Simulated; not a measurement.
# What PBE and CCSD(T) cost for CH6FN

CH6FN (SMILES CF.N) has 9 atoms, and is taken here as neutral and with spin multiplicity 1. A run at the CCSD(T)/def2-TZVPPD level (216 basis functions) needed 69 s, on 4 threads of an Arm Neoverse N1. Every run below took under five minutes.

Neighbour distances: C–F 1.39 Å, N–H 1.01 Å, C–H 1.09 Å. No bond of normal length joins NH3 and CH3F, which come within 2.31 Å. Single points, computed with an electronic-structure code. Each one ran with 4 threads of an Arm Neoverse N1.

| Method | Basis | Energy (hartree) | Correlation energy (hartree) | HOMO–LUMO gap (eV) | Wall time | Notes |
| --- | --- | --- | --- | --- | --- | --- |
| PBE-D4 | def2-TZVPPD (216 functions) | −196.16847 | – | – | 1.6 s |  |
| revPBE-D4 | def2-TZVPPD (216 functions) | −196.33851 | – | – | 1.6 s |  |
| B97M-V | def2-TZVPPD (216 functions) | −196.34246 | – | – | 7.5 s |  |
| r²SCAN-D4 | def2-TZVPPD (216 functions) | −196.28828 | – | – | 3.4 s |  |
| HF | STO-3G (21 functions) | −192.62430 | – | – | 0.10 s |  |
| B3LYP-D4 | def2-TZVPPD (216 functions) | −196.40697 | – | – | 2.5 s |  |
| HSE06-D4 | def2-TZVPPD (216 functions) | −196.16940 | – | – | 2.5 s |  |
| PBE0-D4 | def2-TZVPPD (216 functions) | −196.17938 | – | 7.95 | 2.3 s |  |
| B2PLYP | def2-TZVPPD (216 functions) | −196.25422 | – | – | 4.3 s | 3 frozen orbitals |
| MP2 | def2-QZVPPD (390 functions) | −196.05883 | −0.72359 | – | 14 s | 3 frozen orbitals |
| CCSD(T) | def2-TZVPPD (216 functions) | −196.05144 | −0.72464 | – | 69 s | 3 frozen orbitals |

On like hardware and at like settings, PBE0-D4/def2-TZVPPD took about 1.4 times as long as PBE-D4/def2-TZVPPD, B2PLYP/def2-TZVPPD about 2.7 times and CCSD(T)/def2-TZVPPD about 43 times. No ratio to PBE-D4/def2-TZVPPD is drawn for MP2/def2-QZVPPD, since the runs differ in settings.

The CCSD(T)/def2-TZVPPD run was launched with `dft run in.yaml --threads 4 --pin off --events-out ev --progress --plain --max-ram 9574MiB`.

Each time is the wall time of a single run on a shared host, where other jobs can slow it. The program was a development build of December 2026, and later builds may differ in speed. Unless noted, its times include a search for a lower state from other starts. Results belong to these settings; their convergence is not shown here.
